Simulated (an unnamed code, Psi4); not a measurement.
CH4Cd at 7 levels of theory: results, times and hardware

CH4Cd has 6 atoms, and is taken here with a charge of +1 and with spin multiplicity 2. A run at the CCSD(T)/def2-TZVPP level (143 basis functions) finished in 79 s in the unnamed code, on 4 threads of an Arm Neoverse V1, building on an earlier run.

Neighbour distances: Cd–C 2.11 Å, Cd–H 1.67 Å, C–H 1.09 Å. Single points, run with the unnamed code. Settings: unrestricted; core potential. Hardware for each run: 4 threads of an Arm Neoverse V1.

Method     Basis                       Energy (hartree)  Correlation energy (hartree)  Wall time  Notes
PBE-D4     def2-TZVP (95 functions)    −207.86354        –                             1.1 s      no search from other starts; started from an earlier run
r²SCAN-D4  def2-TZVP (95 functions)    −207.95194        –                             2.3 s      no search from other starts; started from an earlier run
PBE0-D4    def2-TZVP (95 functions)    −207.85970        –                             1.1 s
CCSD(T)    def2-TZVPP (143 functions)  −207.62474        −0.89085                      79 s       1 frozen orbital; no search from other starts; started from an earlier run

No ratio to PBE-D4/def2-TZVP is drawn for r²SCAN-D4/def2-TZVP, PBE0-D4/def2-TZVP or CCSD(T)/def2-TZVPP, because of different settings or a start from an earlier run.

Another geometry was used too. Neighbour distances: Cd–C 2.18 Å, Cd–H 1.72 Å, C–H 1.09 Å. Single points, computed with Psi4 1.11. Settings: def2-TZVP (95 functions); unrestricted; core potential.

Method  Energy (hartree)  Correlation energy (hartree)  Notes
HF      −206.73318        –                             also forces
HSE06   −207.85949        –
MP2     −207.38413        −0.65095                      1 frozen orbital

No ratio to HF is drawn for HSE06 or MP2, since the runs differ in hardware or settings.

The CCSD(T)/def2-TZVPP run was launched with:
    dft run in.yaml --threads 4 --pin off --events-out ev --progress --plain --max-ram 3916MiB

Times are wall-clock times, each measured once on a host shared with other jobs, which makes it rough. The times of the unnamed code are those of a development build of December 2026. Unless noted, its times include a search for a lower state from other starts. Results belong to these settings; their convergence is not shown here.
